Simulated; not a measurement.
# Timings for Si31C32O: r²SCAN and HSE06

The system is a supercell of composition Si31C32O. A run at the HSE06 level (64 atoms, 1×1×1 shifted k mesh) needed 15 s, on one NVIDIA GB300 GPU and 8 threads of an Arm Neoverse V2. Every run below took under ten minutes.

Cell: 64 atoms, edges of 8.714 Å, angles of 90°, 10.34 Å³ per atom. Single points with forces, populations and analysis of states, computed with an electronic-structure code. Settings: a 1×1×1 shifted k mesh; no spin polarisation; symmetry off. Hardware for each run: one NVIDIA GB300 GPU and 8 threads of an Arm Neoverse V2.
- r²SCAN (plane waves to 500 eV with PAW): 3.8 s; gap 0.83 eV, largest force 0.362 eV/Å
- HSE06 (plane waves to 420 eV with PAW): 15 s; gap 1.23 eV, largest force 0.494 eV/Å

No ratio is drawn from the two times, since the runs differ in settings.

Starting cell: 64 atoms, edges of 8.714 Å, angles of 90°, 10.34 Å³ per atom. Its atoms' positions may differ from those above. Relaxation of the atoms, computed with an electronic-structure code. Further output: populations and analysis of states. Settings: plane waves to 420 eV with PAW; a 1×1×1 shifted k mesh; no spin polarisation; symmetry off. HSE06 took 5.2 min on 7 threads of an Arm Neoverse V2. Result: gap 1.15 eV.

At one k point in this cell, the results of HSE06 may be off.

The HSE06 (single point) run was launched with `dft run in.yaml --threads 8 --pin off --max-ram 76000MiB --runs-dir r --events-out ev --progress --plain --backend cuda --devices 0,`.

Each time is the wall time of a single run on a host shared with other jobs, which makes it rough. Other jobs may have used the GPU too. The times of the program are those of a development build of December 2026. Gaps lie between the cell's highest filled and lowest empty level on the k mesh. The 1×1×1 mesh is coarse, and a denser one would cost more. Results belong to these settings; their convergence is not shown here.
